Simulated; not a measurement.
# The cost of calculations on AlSi2H4F2

AlSi2H4F2 has 9 atoms, and is taken here with a charge of +1 and with spin multiplicity 3, which need not be its ground state. A run at the PBE0/def2-TZVPD level (245 basis functions) took 55 s, on 2 threads of an Intel Xeon Platinum 8259CL (Cascade Lake). Every run below took under a minute.

Neighbour distances include: Si–Si 2.38 Å, Al–Si 2.45 Å, Si–F 1.85 Å, Al–F 1.65 to 1.87 Å. Single point, computed with an electronic-structure code. Settings: def2-TZVPD (245 functions); unrestricted. PBE0 took 55 s on 2 threads of an Intel Xeon Platinum 8259CL (Cascade Lake). Result: energy −1022.78147 hartree.

Another geometry was used too. Neighbour distances include: Si–Si 2.36 Å, Al–Si 2.43 Å, Si–F 1.83 Å, Al–F 1.63 to 1.84 Å. Single point, run with an electronic-structure code. Settings: def2-SVP (102 functions); unrestricted; no search from other starts. r²SCAN-D4 took 4.2 s on 2 threads of an Intel Xeon Platinum 8259CL (Cascade Lake). Result: energy −1022.62686 hartree.

The PBE0/def2-TZVPD run was launched with `dft run input.yaml --threads 2 --pin off --max-ram 4350MiB --events-out events.jsonl --progress --plain --runs-dir runs`.

Each time is the wall time of a single run on a shared host, where other jobs can slow it. The program was a development build of December 2026, and later builds may differ in speed. Unless noted, its times include a search for a lower state from other starts. The results hold for the settings shown, and need not be converged.
